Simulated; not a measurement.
Timings for C2H6: PBE, CCSD(T) and more

C2H6 has 8 atoms, and is taken here as neutral and with spin multiplicity 1. A run at the CCSD(T)/def2-TZVPP level (146 basis functions) needed 9.5 s, on 2 threads of an Arm Neoverse V1. Every run below took under ten seconds.

Neighbour distances: C–C 1.32 Å, C–H 1.08 Å, H–H 0.75 Å. No bond of normal length joins C2H4 and H2, which come within 3.15 Å. Single points, run with an electronic-structure code. Settings: def2-TZVPP (146 functions). Hardware for each run: 2 threads of an Arm Neoverse V1.

Method     Energy (hartree)  Correlation energy (hartree)  HOMO–LUMO gap (eV)  Wall time  Notes
PBE-D4     −79.67078         –                             –                   0.90 s
r²SCAN-D4  −79.73467         –                             –                   1.8 s
B3LYP-D4   −79.80912         –                             –                   1.1 s
PBE0-D4    −79.68456         –                             8.02                1.1 s
ωB97M-V    −79.73001         –                             –                   3.4 s
CCSD(T)    −79.61277         −0.41375                      –                   9.5 s      2 frozen orbitals

At the same numerical settings on the same kind of machine, ωB97M-V took about 1.9 times as long as r²SCAN-D4, and CCSD(T) about 5.4 times.

The CCSD(T) run was launched with:
    dft run in.yaml --threads 2 --pin off --events-out ev --progress --plain --max-ram 4352MiB

Each time is the wall time of a single run on a shared host, where other jobs can slow it. The program was a development build of December 2026, and later builds may differ in speed. Unless noted, its times include a search for a lower state from other starts. Results belong to these settings; their convergence is not shown here.
